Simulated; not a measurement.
# The cost of calculations on CH4AlBF2Si

CH4AlBF2Si (SMILES FC1[BH][Al]([F])[SiH2]1) has 10 atoms, and is taken here as neutral and with spin multiplicity 1. A run at the CCSD(T)/def2-TZVPP level (264 basis functions) needed 2.9 min, on 4 threads of an Arm Neoverse V2.

Neighbour distances include: Al–Si 2.43 Å, Al–F 1.65 Å, Si–C 1.98 Å, Al–B 2.12 Å. Single points, run with an electronic-structure code. Each one ran with 4 threads of an Arm Neoverse V2.

| Method | Basis | Energy (hartree) | Correlation energy (hartree) | HOMO–LUMO gap (eV) | Dipole (D) | Wall time | Notes |
| --- | --- | --- | --- | --- | --- | --- | --- |
| PBE-D4 | def2-TZVPP (264 functions) | −796.54613 | – | 2.05 | 0.70 | 2.6 s | also forces |
| r²SCAN-D4 | def2-TZVPP (264 functions) | −796.93155 | – | 2.44 | 0.82 | 5.5 s | also forces |
| PBE0-D4 | def2-TZVPP (264 functions) | −796.60360 | – | 3.93 | – | 3.1 s |  |
| ωB97M-V | def2-TZVPP (264 functions) | −796.98848 | – | 7.76 | 1.00 | 13 s | also forces |
| ωB97X-V | def2-TZVPP (264 functions) | −796.93570 | – | 8.20 | – | 8.5 s |  |
| B2PLYP | def2-TZVPP (264 functions) | −796.69916 | – | – | – | 6.0 s | 14 frozen orbitals |
| MP2 | def2-QZVPP (488 functions) | −795.79425 | −1.02702 | – | – | 21 s | 14 frozen orbitals |
| CCSD(T) | def2-TZVPP (264 functions) | −795.76488 | −1.02514 | – | – | 2.9 min | 14 frozen orbitals |

On like hardware and at like settings, r²SCAN-D4/def2-TZVPP took about 2.2 times as long as PBE-D4/def2-TZVPP, and ωB97M-V/def2-TZVPP about 5.1 times. No ratio to PBE-D4/def2-TZVPP is drawn for the other higher levels, since the runs differ in settings.

The CCSD(T)/def2-TZVPP run was launched with `dft run in.yaml --threads 4 --pin off --events-out ev --progress --plain --max-ram 10444MiB`.

Each time is the wall time of a single run on a host shared with other jobs, which makes it rough. The times of the program are those of a development build of December 2026. Unless noted, its times include a search for a lower state from other starts. Results belong to these settings; their convergence is not shown here.
